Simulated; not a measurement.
# C3H8Zn: results and run times by method

C3H8Zn has 12 atoms, and is taken here with a charge of −1 and with spin multiplicity 2. A run at the PBE0-DH/def2-mTZVPP level (130 basis functions) took 8.5 s, on 4 threads of an Arm Neoverse V1. Every run below took under ten seconds.

Neighbour distances: Zn–C 1.95 to 1.96 Å, C–C 1.53 Å, C–H 1.10 to 1.11 Å. Single point, computed with an electronic-structure code. Settings: def2-TZVPD (234 functions); unrestricted; no search from other starts. PBE0 took 9.0 s on 2 threads of an Intel Xeon 6975P-C (Granite Rapids). Result: energy −1898.13557 hartree.

Another geometry was used too. Neighbour distances: Zn–C 1.94 to 1.95 Å, C–C 1.53 Å, C–H 1.10 to 1.11 Å. Single point, run with an electronic-structure code. Settings: def2-mTZVPP (130 functions); unrestricted; no search from other starts. PBE0-DH (8 frozen orbitals) took 8.5 s on 4 threads of an Arm Neoverse V1. Result: energy −1897.99338 hartree.

The PBE0-DH/def2-mTZVPP run was launched with `dft run in.yaml --threads 4 --pin off --events-out ev --progress --plain --max-ram 3916MiB`.

Each time is the wall time of a single run on a host shared with other jobs, which makes it rough. The times of the program are those of a development build of December 2026. The results hold for the settings shown, and need not be converged.
